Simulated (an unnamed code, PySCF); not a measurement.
C5H8 at 13 levels of theory: results, times and hardware

C5H8 (SMILES C=CCC=C) has 13 atoms, and is taken here as neutral and with spin multiplicity 1. A run at the CCSD(T)/def2-TZVPP level (267 basis functions) needed 2.2 min in the unnamed code, on 4 threads of an AMD EPYC 7R43 (Zen 3).

Neighbour distances: C–C 1.33 to 1.50 Å, C–H 1.08 to 1.10 Å. Single points, computed with the unnamed code. Each run used 4 threads of an AMD EPYC 7R43 (Zen 3).

Method      Basis                       Energy (hartree)  Correlation energy (hartree)  HOMO–LUMO gap (eV)  Dipole (D)  Wall time  Notes
LDA         def2-TZVPP (267 functions)  −193.51346        –                             5.04                –           1.2 s
BLYP-D4     def2-TZVPP (267 functions)  −195.28818        –                             5.08                –           1.8 s
B97M-V      def2-TZVPP (267 functions)  −195.37578        –                             5.59                –           7.0 s
r²SCAN-D4   def2-TZVPP (267 functions)  −195.24458        –                             5.53                0.14        3.6 s      also forces
HSE06-D4    def2-TZVPP (267 functions)  −195.11668        –                             6.44                –           2.8 s
PBE0-D4     def2-TZVPP (267 functions)  −195.12935        –                             7.22                –           2.4 s
r²SCAN0-D4  def2-TZVPP (267 functions)  −195.22662        –                             7.48                –           3.6 s
PBE-QIDH    def2-TZVPP (267 functions)  −195.09111        –                             –                   –           5.0 s      5 frozen orbitals
MP2         def2-QZVPP (525 functions)  −194.90745        −0.87283                      –                   –           24 s       5 frozen orbitals
RPA@PBE     def2-TZVPP (267 functions)  −195.35257        −1.37241                      –                   –           4.7 s      5 frozen orbitals
CCSD(T)     def2-TZVPP (267 functions)  −194.93251        −0.90673                      –                   –           2.2 min    5 frozen orbitals

On like hardware and at like settings, PBE-QIDH/def2-TZVPP took about 4.0 times as long as LDA/def2-TZVPP, RPA@PBE/def2-TZVPP about 3.8 times and CCSD(T)/def2-TZVPP about 100 times. No ratio to LDA/def2-TZVPP is drawn for r²SCAN-D4/def2-TZVPP or MP2/def2-QZVPP, since the runs differ in settings.

Another geometry was used too. Neighbour distances: C–C 1.33 to 1.50 Å, C–H 1.09 to 1.10 Å. NMR calculations, computed with PySCF 2.14.0 (with in-house routines). Settings: pcSseg-2 (292 functions); density fitting. Hardware for each run: 1 thread of an AMD EPYC 7R43 (Zen 3).

Method  Mean C shielding (ppm)  Mean H shielding (ppm)  HOMO–LUMO gap (eV)
PBE     59.6                    26.29                   5.02
B3LYP   58.9                    26.58                   6.66

The CCSD(T)/def2-TZVPP run was launched with:
    dft run in.yaml --threads 4 --pin off --events-out ev --progress --plain --max-ram 10444MiB

Times are wall-clock times, each measured once on a shared host, where other jobs can slow it. The unnamed code was a development build of December 2026, and later builds may differ in speed. Unless noted, its times include a search for a lower state from other starts. Results belong to these settings; their convergence is not shown here.
